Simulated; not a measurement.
# BSi2H3F at 3 levels of theory: results, times and hardware

BSi2H3F (SMILES F[SiH2]B[Si]) has 7 atoms, and is taken here as neutral and with spin multiplicity 2. A run at the CCSD(T)/def2-SVP level (79 basis functions) took 7.8 s, on 1 thread of an Intel Xeon 6975P-C (Granite Rapids).

Neighbour distances: Si–F 1.63 Å, B–Si 1.86 to 1.98 Å, Si–H 1.49 Å, B–H 1.29 Å. Single points, computed with an electronic-structure code. Settings: unrestricted. Each run used 1 thread of an Intel Xeon 6975P-C (Granite Rapids).
- PBE0 (def2-TZVPD, 190 functions; also forces): 13 s; energy −705.12599 hartree, dipole 1.97 D
- MP2 (def2-TZVPP, 188 functions; 12 frozen orbitals): 9.0 s; energy −704.32050 hartree, correlation energy −0.55236 hartree
- CCSD(T) (def2-SVP, 79 functions; 12 frozen orbitals): 7.8 s; energy −703.89555 hartree, correlation energy −0.49096 hartree

No ratio to PBE0/def2-TZVPD is drawn for MP2/def2-TZVPP or CCSD(T)/def2-SVP, since the runs differ in settings.

The CCSD(T)/def2-SVP run was launched with `dft run input.yaml --threads 1 --pin off --max-ram 2610MiB --events-out events.jsonl --progress --plain --runs-dir runs`.

Times are wall-clock times, each measured once on a host shared with other jobs, which makes it rough. The times of the program are those of a development build of December 2026. Unless noted, its times include a search for a lower state from other starts. Results belong to these settings; their convergence is not shown here.
